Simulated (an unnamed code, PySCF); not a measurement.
# SiNH3OF2: MP2 and PBE0

SiNH3OF2 has 8 atoms, and is taken here with a charge of +1 and with spin multiplicity 2. A run at the PBE0/def2-TZVPD level (227 basis functions) took 9.9 s in the unnamed code, on 1 thread of an AMD EPYC 9R45 (Zen 5).

Neighbour distances include: Si–F 1.61 Å, Si–O 1.64 Å, Si–N 1.70 Å, O–H 0.96 Å. Single point, run with the unnamed code. Settings: def2-TZVPD (227 functions); unrestricted. PBE0 took 9.9 s on 1 thread of an AMD EPYC 9R45 (Zen 5). Result: energy −620.49832 hartree.

Another geometry was used too. Neighbour distances include: Si–F 1.58 Å, Si–O 1.62 Å, Si–N 1.69 Å, O–H 0.96 Å. Single point, run with PySCF 2.14.0. Settings: ANO-RCC-VDZP (89 functions); unrestricted; sfX2C; MP2 (9 frozen orbitals). Result: energy −620.52403 hartree, correlation energy −0.80671 hartree.

The PBE0/def2-TZVPD run was launched with `dft run input.yaml --threads 1 --pin off --max-ram 2610MiB --events-out events.jsonl --progress --plain --runs-dir runs`.

Times are wall-clock times, each measured once on a host shared with other jobs, which makes it rough. The times of the unnamed code are those of a development build of December 2026. Unless noted, its times include a search for a lower state from other starts. The results hold for the settings shown, and need not be converged.
